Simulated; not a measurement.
Rb9: results and run times by method

Rb9 has 9 atoms, and is taken here with a charge of −1 and with spin multiplicity 1. A run at the RPA@PBE/def2-TZVPD level (297 basis functions) needed 29 s, on 4 threads of an Intel Xeon at 2.6 GHz, building on an earlier run. Every run below took under a minute.

Neighbour distances: Rb–Rb 4.58 to 5.22 Å. Single points, computed with an electronic-structure code. Settings: def2-TZVPD (297 functions); no search from other starts; core potential; started from an earlier run. Hardware for each run: 4 threads of an Intel Xeon at 2.6 GHz.

Method   Energy (hartree)  Correlation energy (hartree)  HOMO–LUMO gap (eV)  Wall time  Notes
LDA      −216.11983        –                             0.30                7.0 s
PBE      −216.93265        –                             0.30                14 s       also forces
r²SCAN   −217.02939        –                             0.36                22 s
BHLYP    −216.48514        –                             1.43                21 s
PBE0     −216.91414        –                             0.86                23 s
r²SCANh  −216.97902        –                             0.56                26 s
MP2      −215.01065        −0.77870                      –                   21 s       no frozen orbitals
RPA@PBE  −215.47399        −1.27380                      –                   29 s       no frozen orbitals

No ratio to PBE is drawn for the higher levels, since the runs differ in settings.

The RPA@PBE run was launched with:
    dft run in.yaml --threads 4 --pin off --events-out ev --progress --plain --max-ram 4787MiB

Each time is the wall time of a single run on a shared host, where other jobs can slow it. The times of the program are those of a development build of December 2026. Results belong to these settings; their convergence is not shown here.
